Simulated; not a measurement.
# Timings for Si15C15Te: PBE, HSE06 and more

The system is a supercell of composition Si15C15Te with a charge of +2 per cell. A run at the HSE06 level (31 atoms, 1×1×1 shifted k mesh) took 12 s, on one NVIDIA H100 GPU and 2 threads of an AMD EPYC 7R13 (Zen 3), building on an earlier run. Every run below took under a minute.

Cell: 31 atoms, edges of 7.586 Å, angles of 109.5°, 10.84 Å³ per atom. Single points with forces, computed with an electronic-structure code. Settings: a 1×1×1 shifted k mesh; no spin polarisation. Each one ran with one NVIDIA H100 GPU and 2 threads of an AMD EPYC 7R13 (Zen 3).

| Method | Basis | Gap (eV) | Largest force (eV/Å) | Wall time | Notes |
| --- | --- | --- | --- | --- | --- |
| PBE | PAW (an earlier set), 420 eV | 1.19 | 0.033 | 6.1 s | started from an earlier run; also populations and analysis of states |
| r²SCAN | PAW (an earlier set), 500 eV | 1.36 | 0.395 | 5.7 s |  |
| HSE06 | PAW (an earlier set), 420 eV | – | 0.611 | 12 s | started from an earlier run; also populations and analysis of states |

No ratio to PBE is drawn for r²SCAN or HSE06, because of different settings or a start from an earlier run. At one k point in this cell, the results of HSE06 may be off.

Each time is the wall time of a single run on a shared host, where other jobs can slow it. Other jobs may have used the GPU too. The times of the program are those of a development build of December 2026. Gaps lie between the cell's highest filled and lowest empty level on the k mesh. The 1×1×1 mesh is coarse, and a denser one would cost more. The results hold for the settings shown, and need not be converged.
